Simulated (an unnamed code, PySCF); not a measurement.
# How long does CCSD(T) take for C5H4F2OS?

C5H4F2OS (SMILES FCOc1cc(F)cs1) has 13 atoms, and is taken here as neutral and with spin multiplicity 1. A run at the CCSD(T)/def2-SVP level (150 basis functions) needed 53 s in the unnamed code, on 4 threads of an Arm Neoverse V1.

Neighbour distances include: C–S 1.74 Å, C–F 1.33 to 1.37 Å, C–O 1.36 to 1.39 Å, C–C 1.37 to 1.43 Å. Single points, computed with the unnamed code. Each one ran with 4 threads of an Arm Neoverse V1.

| Method | Basis | Energy (hartree) | Correlation energy (hartree) | Wall time | Notes |
| --- | --- | --- | --- | --- | --- |
| MP2 | def2-TZVPP (346 functions) | −864.78422 | −1.68958 | 13 s | 13 frozen orbitals |
| CCSD(T) | def2-SVP (150 functions) | −863.81463 | −1.41735 | 53 s | 13 frozen orbitals |

No ratio is drawn from the two times, since the runs differ in settings.

Another geometry was used too. Neighbour distances include: C–S 1.72 to 1.74 Å, C–F 1.34 to 1.37 Å, C–O 1.36 to 1.37 Å, C–C 1.36 to 1.41 Å. TDDFT calculation with polarisability and fields on a grid, run with PySCF 2.14.0 (with in-house routines). Settings: def2-SVPD (228 functions); density fitting; PBE0 (6 singlets and 2 triplets). Result: lowest singlet excitation 5.28 eV, HOMO–LUMO gap 6.13 eV.

Another geometry was used too. Neighbour distances include: C–S 1.72 to 1.73 Å, C–F 1.34 to 1.37 Å, C–O 1.36 to 1.38 Å, C–C 1.35 to 1.42 Å. Single point, computed with the unnamed code. Settings: def2-SVP (150 functions); no search from other starts. r²SCAN-D4 took 2.4 s on 4 threads of an Arm Neoverse V1. Result: energy −865.26761 hartree.

The CCSD(T)/def2-SVP run was launched with `dft run input.yaml --threads 4 --pin off --max-ram 7830MiB --events-out events.jsonl --progress --plain --runs-dir runs`.

Each time is the wall time of a single run on a host shared with other jobs, which makes it rough. The unnamed code was a development build of December 2026, and later builds may differ in speed. Unless noted, its times include a search for a lower state from other starts. The results hold for the settings shown, and need not be converged.
